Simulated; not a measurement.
# BSi2H5: results and run times by method

BSi2H5 (SMILES [SiH2]=B[SiH3]) has 8 atoms, and is taken here as neutral and with spin multiplicity 1. A run at the CCSD(T)/def2-TZVPP level (185 basis functions) needed 26 s, on 2 threads of an Arm Neoverse V2. Every run below took under a minute.

Neighbour distances: B–Si 1.83 to 1.97 Å, Si–H 1.48 to 1.49 Å. Single points, run with an electronic-structure code. Settings: def2-TZVPP (185 functions). Each one ran with 2 threads of an Arm Neoverse V2.

| Method | Energy (hartree) | Correlation energy (hartree) | HOMO–LUMO gap (eV) | Wall time | Notes |
| --- | --- | --- | --- | --- | --- |
| PBE-D4 | −606.39719 | – | – | 2.0 s |  |
| r²SCAN-D4 | −606.66846 | – | – | 3.7 s |  |
| B3LYP-D4 | −606.80633 | – | – | 2.5 s |  |
| PBE0-D4 | −606.46024 | – | 2.84 | 2.6 s |  |
| ωB97M-V | −606.66883 | – | – | 8.5 s |  |
| CCSD(T) | −605.77407 | −0.40610 | – | 26 s | 11 frozen orbitals |

With matching settings and hardware, r²SCAN-D4 took about 1.8 times as long as PBE-D4, ωB97M-V about 4.2 times and CCSD(T) about 13 times.

The CCSD(T) run was launched with `dft run in.yaml --threads 2 --pin off --events-out ev --progress --plain --max-ram 4352MiB`.

Each time is the wall time of a single run on a host shared with other jobs, which makes it rough. The times of the program are those of a development build of December 2026. Unless noted, its times include a search for a lower state from other starts. The results hold for the settings shown, and need not be converged.
